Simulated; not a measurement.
# The cost of calculations on CH5AlOS

CH5AlOS has 9 atoms, and is taken here as neutral and with spin multiplicity 1. A run at the CCSD(T)/def2-TZVPP level (216 basis functions) needed 50 s, on 4 threads of an Arm Neoverse V1. Every run below took under a minute.

Neighbour distances include: Al–S 2.19 Å, Al–O 1.69 Å, Al–C 1.94 Å, S–H 1.34 Å. The geometry need not be a minimum. Single points, run with an electronic-structure code. Hardware for each run: 4 threads of an Arm Neoverse V1.

| Method | Basis | Energy (hartree) | Correlation energy (hartree) | HOMO–LUMO gap (eV) | Wall time | Notes |
| --- | --- | --- | --- | --- | --- | --- |
| BLYP-D4 | def2-TZVPP (216 functions) | −757.12567 | – | – | 1.6 s |  |
| PBE-D4 | def2-TZVPP (216 functions) | −756.70574 | – | – | 1.6 s |  |
| B97M-V | def2-TZVPP (216 functions) | −756.96863 | – | – | 7.0 s |  |
| r²SCAN-D4 | def2-TZVPP (216 functions) | −757.03670 | – | – | 3.3 s |  |
| HF | STO-3G (33 functions) | −746.43675 | – | – | 0.10 s |  |
| B3LYP-D4 | def2-TZVPP (216 functions) | −757.20585 | – | – | 1.9 s |  |
| PBE0-D4 | def2-TZVPP (216 functions) | −756.76936 | – | 7.47 | 2.1 s |  |
| ωB97M-V | def2-TZVPP (216 functions) | −757.06304 | – | – | 6.5 s |  |
| PBE-QIDH | def2-TZVPP (216 functions) | −756.57813 | – | – | 3.7 s | 12 frozen orbitals |
| MP2 | def2-QZVPP (404 functions) | −756.03714 | −0.72943 | – | 13 s | 12 frozen orbitals |
| RPA@PBE | def2-TZVPP (216 functions) | −756.35461 | −1.11685 | – | 4.7 s | 12 frozen orbitals |
| CCSD(T) | def2-TZVPP (216 functions) | −756.02586 | −0.74226 | – | 50 s | 12 frozen orbitals |

On like hardware and at like settings, PBE-QIDH/def2-TZVPP took about 2.4 times as long as PBE-D4/def2-TZVPP, RPA@PBE/def2-TZVPP about 3.0 times and CCSD(T)/def2-TZVPP about 32 times. No ratio to PBE-D4/def2-TZVPP is drawn for MP2/def2-QZVPP, since the runs differ in settings.

The CCSD(T)/def2-TZVPP run was launched with `dft run in.yaml --threads 4 --pin off --events-out ev --progress --plain --max-ram 9574MiB`.

Times are wall-clock times, each measured once on a shared host, where other jobs can slow it. The times of the program are those of a development build of December 2026. Unless noted, its times include a search for a lower state from other starts. The results hold for the settings shown, and need not be converged.
